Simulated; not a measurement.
# The cost of calculations on CuInTe2

The system is a crystal of composition CuInTe2. A run at the r²SCAN level (4 atoms, 6×6×6 k mesh) took 21 s, on 4 threads of an Arm Neoverse V1. Every run below took under a minute.

Cell: 4 atoms, space group R-3m, edges of 7.176 Å, angles of 33.3°, 24.85 Å³ per atom. Single points with bands on a path and Wannier functions, computed with an electronic-structure code. Settings: a 6×6×6 k mesh; no spin polarisation. Each run used 4 threads of an Arm Neoverse V1.
- PBE (plane waves to 420 eV with PAW; also fields on a grid): 6.8 s; no gap
- r²SCAN (plane waves to 500 eV with PAW): 21 s; no gap

No cost ratio is given, since the runs differ in settings.

The r²SCAN run was launched with `dft run input.yaml --threads 4 --pin off --max-ram 3686MiB --backend cpu --events-out ev --progress --plain --runs-dir out`.

Each time is the wall time of a single run on a shared host, where other jobs can slow it. The times of the program are those of a development build of December 2026. Results belong to these settings; their convergence is not shown here.
